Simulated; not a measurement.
# C5H12Be: results and run times by method

C5H12Be (SMILES [BeH][C](C)(C)CC) has 18 atoms, and is taken here as neutral and with spin multiplicity 1. A run at the r²SCAN-D4/def2-SVP level (139 basis functions) needed 3.6 s, on 2 threads of an Arm Neoverse V1.

Neighbour distances: C–C 1.52 to 1.54 Å, Be–C 1.70 Å, C–H 1.09 to 1.10 Å, Be–H 1.28 Å. Single points, run with an electronic-structure code. Each one ran with 2 threads of an Arm Neoverse V1.

| Method | Basis | Energy (hartree) | Wall time | Notes |
| --- | --- | --- | --- | --- |
| r²SCAN-D4 | def2-SVP (139 functions) | −212.16669 | 3.6 s | no search from other starts |
| HF | STO-3G (42 functions) | −208.43638 | 0.28 s |  |

No ratio is drawn from the two times, since the runs differ in settings.

The r²SCAN-D4/def2-SVP run was launched with `dft run input.yaml --threads 2 --pin off --max-ram 4350MiB --events-out events.jsonl --progress --plain --runs-dir runs`.

Times are wall-clock times, each measured once on a shared host, where other jobs can slow it. The times of the program are those of a development build of December 2026. Unless noted, its times include a search for a lower state from other starts. Results belong to these settings; their convergence is not shown here.
